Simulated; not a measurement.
# C4H3F3N2 at 2 levels of theory: results, times and hardware

C4H3F3N2 (SMILES FC(F)(F)C1=NCC=N1) has 12 atoms, and is taken here as neutral and with spin multiplicity 1. A run at the r²SCAN-D4/def2-SVP level (141 basis functions) took 2.7 s, on 4 threads of an Arm Neoverse N1.

Neighbour distances: C–F 1.34 Å, C–N 1.28 to 1.43 Å, C–C 1.50 Å, C–H 1.07 to 1.09 Å. Single points, run with an electronic-structure code. Each one ran with 4 threads of an Arm Neoverse N1.

| Method | Basis | Energy (hartree) | Wall time | Notes |
| --- | --- | --- | --- | --- |
| r²SCAN-D4 | def2-SVP (141 functions) | −562.54167 | 2.7 s | no search from other starts |
| HF | STO-3G (48 functions) | −552.92216 | 0.32 s |  |

No cost ratio is given, since the runs differ in settings.

The r²SCAN-D4/def2-SVP run was launched with `dft run input.yaml --threads 4 --pin off --max-ram 7830MiB --events-out events.jsonl --progress --plain --runs-dir runs`.

Each time is the wall time of a single run on a shared host, where other jobs can slow it. The times of the program are those of a development build of December 2026. Unless noted, its times include a search for a lower state from other starts. Results belong to these settings; their convergence is not shown here.
